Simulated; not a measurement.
# C2H5Al: results and run times by method

C2H5Al has 8 atoms, and is taken here as neutral and with spin multiplicity 1. A run at the CCSD(T)/def2-TZVPP level (174 basis functions) needed 23 s, on 2 threads of an Arm Neoverse V1. Every run below took under a minute.

Neighbour distances: Al–C 1.78 to 1.94 Å, C–H 1.09 Å. Single points, computed with an electronic-structure code. Each run used 2 threads of an Arm Neoverse V1.

| Method | Basis | Energy (hartree) | Correlation energy (hartree) | HOMO–LUMO gap (eV) | Wall time | Notes |
| --- | --- | --- | --- | --- | --- | --- |
| LDA | def2-TZVPP (174 functions) | −319.79461 | – | – | 1.0 s |  |
| PBE-D4 | def2-TZVPP (174 functions) | −321.36385 | – | – | 1.6 s |  |
| B97M-V | def2-TZVPP (174 functions) | −321.55319 | – | – | 7.5 s |  |
| r²SCAN-D4 | def2-TZVPP (174 functions) | −321.53097 | – | – | 3.3 s |  |
| B3LYP-D4 | def2-TZVPP (174 functions) | −321.64747 | – | – | 2.1 s |  |
| PBE0-D4 | def2-TZVPP (174 functions) | −321.39554 | – | 4.08 | 2.1 s |  |
| ωB97M-V | def2-TZVPP (174 functions) | −321.54227 | – | – | 7.5 s |  |
| PBE-QIDH | def2-TZVPP (174 functions) | −321.28868 | – | – | 3.5 s | 7 frozen orbitals |
| MP2 | def2-QZVPP (334 functions) | −320.97883 | −0.45462 | – | 16 s | 7 frozen orbitals |
| RPA@PBE | def2-TZVPP (174 functions) | −321.22457 | −0.74230 | – | 4.2 s | 7 frozen orbitals |
| CCSD(T) | def2-TZVPP (174 functions) | −320.99212 | −0.47868 | – | 23 s | 7 frozen orbitals |

At the same numerical settings on the same kind of machine, PBE-QIDH/def2-TZVPP took about 2.2 times as long as PBE-D4/def2-TZVPP, RPA@PBE/def2-TZVPP about 2.6 times and CCSD(T)/def2-TZVPP about 14 times. No ratio to PBE-D4/def2-TZVPP is drawn for MP2/def2-QZVPP, since the runs differ in settings.

The CCSD(T)/def2-TZVPP run was launched with `dft run in.yaml --threads 2 --pin off --events-out ev --progress --plain --max-ram 4352MiB`.

Times are wall-clock times, each measured once on a shared host, where other jobs can slow it. The program was a development build of December 2026, and later builds may differ in speed. Unless noted, its times include a search for a lower state from other starts. Results belong to these settings; their convergence is not shown here.
